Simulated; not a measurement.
SiN2H7O at 2 levels of theory: results, times and hardware

SiN2H7O (SMILES [NH3+][SiH-]([NH3+])=O) has 11 atoms, and is taken here with a charge of +1 and with spin multiplicity 1. A run at the r²SCAN-D4/def2-SVP level (95 basis functions) finished in 1.8 s, on 2 threads of an Arm Neoverse V2. Every run below took under ten seconds.

Neighbour distances: Si–O 1.50 Å, Si–N 1.94 Å, Si–H 1.44 Å, N–H 1.02 Å. Single points, computed with an electronic-structure code. Hardware for each run: 2 threads of an Arm Neoverse V2.

Method     Basis                    Energy (hartree)  HOMO–LUMO gap (eV)  Wall time  Notes
r²SCAN-D4  def2-SVP (95 functions)  −477.88496        6.26                1.8 s      no search from other starts
HF         STO-3G (31 functions)    −470.81482        –                   0.14 s

No cost ratio is given, since the runs differ in settings.

The r²SCAN-D4/def2-SVP run was launched with:
    dft run input.yaml --threads 2 --pin off --max-ram 4350MiB --events-out events.jsonl --progress --plain --runs-dir runs

Each time is the wall time of a single run on a host shared with other jobs, which makes it rough. The times of the program are those of a development build of December 2026. Unless noted, its times include a search for a lower state from other starts. Results belong to these settings; their convergence is not shown here.
